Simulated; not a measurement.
# The cost of calculations on AlB2H5S

AlB2H5S has 9 atoms, and is taken here as neutral and with spin multiplicity 1. A run at the CCSD(T)/def2-TZVPP level (216 basis functions) took 63 s, on 2 threads of an Arm Neoverse V1.

Neighbour distances include: Al–S 2.81 Å, B–S 1.83 Å, Al–B 2.21 Å, S–H 1.38 Å. Single points, computed with an electronic-structure code. Settings: def2-TZVPP (216 functions). Each one ran with 2 threads of an Arm Neoverse V1.
- PBE-D4: 2.7 s; energy −692.86342 hartree
- r²SCAN-D4: 6.0 s; energy −693.16802 hartree
- B3LYP-D4: 3.8 s; energy −693.32176 hartree
- PBE0-D4: 3.8 s; energy −692.93320 hartree, HOMO–LUMO gap 4.35 eV
- ωB97M-V: 12 s; energy −693.17534 hartree
- CCSD(T) (12 frozen orbitals): 63 s; energy −692.19989 hartree, correlation energy −0.54534 hartree

On like hardware and at like settings, r²SCAN-D4 took about 2.2 times as long as PBE-D4, ωB97M-V about 4.4 times and CCSD(T) about 23 times.

The CCSD(T) run was launched with `dft run in.yaml --threads 2 --pin off --events-out ev --progress --plain --max-ram 4352MiB`.

Each time is the wall time of a single run on a shared host, where other jobs can slow it. The program was a development build of December 2026, and later builds may differ in speed. Unless noted, its times include a search for a lower state from other starts. The results hold for the settings shown, and need not be converged.
